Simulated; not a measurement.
# Timings for NaSi: PBE, CCSD(T) and more

NaSi has 2 atoms, and is taken here as neutral and with spin multiplicity 4, which need not be its ground state. A run at the CCSD(T)/def2-QZVPP level (128 basis functions) finished in 3.7 s, on 4 threads of an Arm Neoverse V2. Every run below took under a minute.

Neighbour distances: Na–Si 2.70 Å. Single points, run with an electronic-structure code. Settings: def2-QZVPP (128 functions); unrestricted.

| Method | Energy (hartree) | Correlation energy (hartree) | Wall time | Hardware | Notes |
| --- | --- | --- | --- | --- | --- |
| BLYP | −451.71861 | – | 6.5 s | 1 thread, Arm Neoverse V2 |  |
| PBE | −451.45528 | – | 3.4 s | 1 thread, Arm Neoverse V2 |  |
| B97M-V | −451.59849 | – | 21 s | 1 thread, Arm Neoverse V2 |  |
| r²SCAN | −451.66097 | – | 7.0 s | 1 thread, Arm Neoverse V2 |  |
| HF | −450.75172 | – | 2.0 s | 1 thread, Arm Neoverse V2 |  |
| B3LYP | −451.74581 | – | 4.5 s | 1 thread, Arm Neoverse V2 |  |
| PBE0 | −451.49423 | – | 3.2 s | 1 thread, Arm Neoverse V2 |  |
| ωB97M-V | −451.67460 | – | 14 s | 1 thread, Arm Neoverse V2 |  |
| B2PLYP | −451.47461 | – | 4.9 s | 1 thread, Arm Neoverse V2 | 10 frozen orbitals |
| CCSD(T) | −450.85184 | −0.10010 | 3.7 s | 4 threads, Arm Neoverse V2 | 10 frozen orbitals |

No ratio to PBE is drawn for the higher levels, because of different hardware or searches for a lower state.

The CCSD(T) run was launched with `dft run in.yaml --threads 4 --pin off --events-out ev --progress --plain --max-ram 9574MiB`.

Each time is the wall time of a single run on a shared host, where other jobs can slow it. The times of the program are those of a development build of December 2026. Unless noted, its times include a search for a lower state from other starts. Results belong to these settings; their convergence is not shown here.
